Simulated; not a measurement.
# B4SbN3: results and run times by method

The system is a crystal of composition B4SbN3. A run at the r²SCAN level (8 atoms, 10×10×10 k mesh) needed 18 s, on 4 threads of an Arm Neoverse V2.

Cell: 8 atoms, space group R3m, edges of 11.905 Å, angles of 12.9°, 9.10 Å³ per atom. Single points with forces, stress and bands on a path, computed with an electronic-structure code. Settings: a 10×10×10 k mesh; no spin polarisation. Each run used 4 threads of an Arm Neoverse V2.
- PBE (plane waves to 420 eV with PAW): 9.1 s; no gap, pressure 2.5 GPa, largest force 0.131 eV/Å
- r²SCAN (plane waves to 500 eV with PAW): 18 s; no gap, pressure 0.0 GPa, largest force 0.001 eV/Å

No ratio is drawn from the two times, since the runs differ in settings.

Starting cell: 8 atoms, space group R3m, edges of 11.816 Å, angles of 13°, 9.10 Å³ per atom. Relaxation of cell and atoms, run with an electronic-structure code. Settings: plane waves to 500 eV with PAW; a 10×10×10 k mesh; no spin polarisation. r²SCAN took 1.7 min on 4 threads of an Arm Neoverse V2. Result: relaxed volume 9.10 Å³/atom, no gap.

The r²SCAN (single point) run was launched with `dft run input.yaml --threads 4 --pin off --max-ram 6451MiB --backend cpu --events-out ev --progress --plain --runs-dir out`.

Times are wall-clock times, each measured once on a shared host, where other jobs can slow it. The times of the program are those of a development build of December 2026. The results hold for the settings shown, and need not be converged.
